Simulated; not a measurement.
# The cost of calculations on C3H8BF2N

C3H8BF2N (SMILES CCN(C)B(F)F) has 15 atoms, and is taken here as neutral and with spin multiplicity 3, which need not be its ground state. A run at the B2GP-PLYP/def2-TZVPD level (337 basis functions) took 52 s, on 4 threads of an Arm Neoverse V1.

Neighbour distances include: B–F 1.33 to 1.34 Å, C–N 1.45 Å, C–C 1.51 Å, B–N 1.40 Å. Single point with forces, run with an electronic-structure code. Settings: STO-3G (43 functions); unrestricted; no search from other starts. B2PLYP (7 frozen orbitals) took 10 s on 4 threads of an Arm Neoverse V1. Result: energy −392.36597 hartree.

Another geometry was used too. Neighbour distances include: B–F 1.19 to 1.21 Å, C–N 1.23 to 1.32 Å, C–C 1.78 Å, B–N 1.73 Å. The geometry need not be a minimum. Single point, computed with an electronic-structure code. Settings: def2-TZVPD (337 functions); unrestricted. B2GP-PLYP (7 frozen orbitals) took 52 s on 4 threads of an Arm Neoverse V1. Result: energy −397.90094 hartree.

The B2GP-PLYP/def2-TZVPD run was launched with `dft run in.yaml --threads 4 --pin off --events-out ev --progress --plain --max-ram 11315MiB`.

Times are wall-clock times, each measured once on a host shared with other jobs, which makes it rough. The times of the program are those of a development build of December 2026. Unless noted, its times include a search for a lower state from other starts. Results belong to these settings; their convergence is not shown here.
